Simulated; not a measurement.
# C2H9BSSi: results and run times by method

C2H9BSSi has 14 atoms, and is taken here with a charge of +1 and with spin multiplicity 2. A run at the PBE0-DH/aug-pcseg-2 level (445 basis functions) needed 84 s, on 4 threads of an Intel Xeon Platinum 8375C (Ice Lake). Every run below took under five minutes.

Neighbour distances include: Si–S 2.13 Å, C–S 1.82 Å, Si–C 1.87 Å, B–C 1.55 Å. Single points, run with an electronic-structure code. Settings: aug-pcseg-2 (445 functions); unrestricted. Each one ran with 4 threads of an Intel Xeon Platinum 8375C (Ice Lake).

| Method | Energy (hartree) | Wall time | Notes |
| --- | --- | --- | --- |
| wPBEh | −793.55865 | 29 s | also forces |
| PBE0-DH | −793.47703 | 84 s | 13 frozen orbitals |

No ratio is drawn from the two times, since the runs differ in settings.

The PBE0-DH run was launched with `dft run in.yaml --threads 4 --pin off --events-out ev --progress --plain --max-ram 10444MiB`.

Times are wall-clock times, each measured once on a host shared with other jobs, which makes it rough. The times of the program are those of a development build of December 2026. Unless noted, its times include a search for a lower state from other starts. Results belong to these settings; their convergence is not shown here.
